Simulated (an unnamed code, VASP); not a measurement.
The cost of calculations on PbS

The system is a periodic cell of composition PbS. A run at the G₀W₀@PBE level (4 atoms, 4×4×2 k mesh) took 3.6 min in the unnamed code, on 2 threads of an Arm Neoverse V2.

Cell: 4 atoms, edges of 4.199, 4.199 and 5.955 Å, angles of 90°, 26.24 Å³ per atom. Single points, computed with the unnamed code. Settings: no spin polarisation.

Method      Basis        k mesh  Gap (eV)  Pressure (GPa)  Wall time  Hardware                                        Notes
PBE         PAW, 420 eV  6×6×4   0.37      1.9             3.2 s      2 threads, Arm Neoverse V2                      also forces, stress and bands on a path
r²SCAN      PAW, 500 eV  6×6×4   0.63      1.0             8.3 s      2 threads, Arm Neoverse V2                      also forces, stress and bands on a path
HF          PAW, 420 eV  4×4×4   5.33      7.7             81 s       2 threads, Intel Xeon 6975P-C (Granite Rapids)  also forces, stress, bands on a path and fields on a grid
HSE06       PAW, 420 eV  4×4×2   0.83      1.9             30 s       4 threads, Arm Neoverse N1                      also forces and stress
HSE06       PAW, 420 eV  4×4×4   0.82      0.9             65 s       2 threads, Intel Xeon 6975P-C (Granite Rapids)  also forces, stress and bands on a path
PBE0        PAW, 420 eV  4×4×4   1.42      0.9             75 s       2 threads, Intel Xeon 6975P-C (Granite Rapids)  also forces, stress and bands on a path
G₀W₀@HSE06  PAW, 420 eV  4×4×2   0.79      –               9.4 min    2 threads, Arm Neoverse V2                      394 empty bands; screening to 140 eV; contour deformation
G₀W₀@LDA    PAW, 420 eV  4×4×2   0.52      –               3.7 min    2 threads, Arm Neoverse V2                      394 empty bands; screening to 140 eV; contour deformation
G₀W₀@PBE    PAW, 420 eV  4×4×2   0.52      –               3.6 min    2 threads, Arm Neoverse V2                      394 empty bands; screening to 140 eV; contour deformation

No ratio to PBE is drawn for the higher levels, since the runs differ in hardware or settings. The 0.79 eV of G₀W₀@HSE06 is a quasiparticle gap; its starting point has 0.83 eV.

The cell is the same as above. Single points, run with VASP 6.6.1. Settings: a 4×4×2 k mesh; no spin polarisation.

Method    Basis                        Gap (eV)  Pressure (GPa)  Hardware                                               Notes
PBE       PAW (Pb_d, S), 520 eV        0.36      2.9             1 MPI rank, Intel Xeon Platinum 8259CL (Cascade Lake)  also forces and stress
r²SCAN    PAW (Pb_d, S), 520 eV        0.63      2.0             1 MPI rank, Intel Xeon Platinum 8259CL (Cascade Lake)  also forces and stress
HSE06     PAW (Pb_d, S), 520 eV        0.84      1.7             1 MPI rank, Intel Xeon Platinum 8259CL (Cascade Lake)  also forces and stress
G₀W₀@LDA  PAW (Pb_d_GW, S_GW), 500 eV  0.66      –               1 MPI rank, AMD EPYC (Zen 5)                           416 bands; screening to 140 eV; PRECFOCK = Fast

The gap is 0.48 eV wider with HSE06 than with PBE. The 0.66 eV of G₀W₀@LDA is a quasiparticle gap; its starting point has 0.19 eV.

Starting cell: 4 atoms, space group C2/m, edges of 4.130, 4.130 and 11.759 Å, angles of 93.7°, 93.7° and 89.2°, 49.93 Å³ per atom. Relaxations of cell and atoms, computed with the unnamed code. Settings: a 6×6×4 k mesh; no spin polarisation. Each one ran with 2 threads of an Intel Xeon 6975P-C (Granite Rapids).

Method  Basis        Relaxed volume (Å³/atom)  Gap (eV)  Wall time
PBE     PAW, 420 eV  52.67                     2.07      25 s
r²SCAN  PAW, 500 eV  51.80                     2.33      42 s

No cost ratio is given, since the runs differ in settings.

The G₀W₀@PBE run was launched with:
    dft run input.yaml --threads 2 --pin off --max-ram 3686MiB --backend cpu --events-out ev --progress --plain --runs-dir out

Times are wall-clock times, each measured once on a shared host, where other jobs can slow it. The unnamed code was a development build of December 2026, and later builds may differ in speed. Gaps are read on the k mesh, which can miss the band edges. The results hold for the settings shown, and need not be converged.
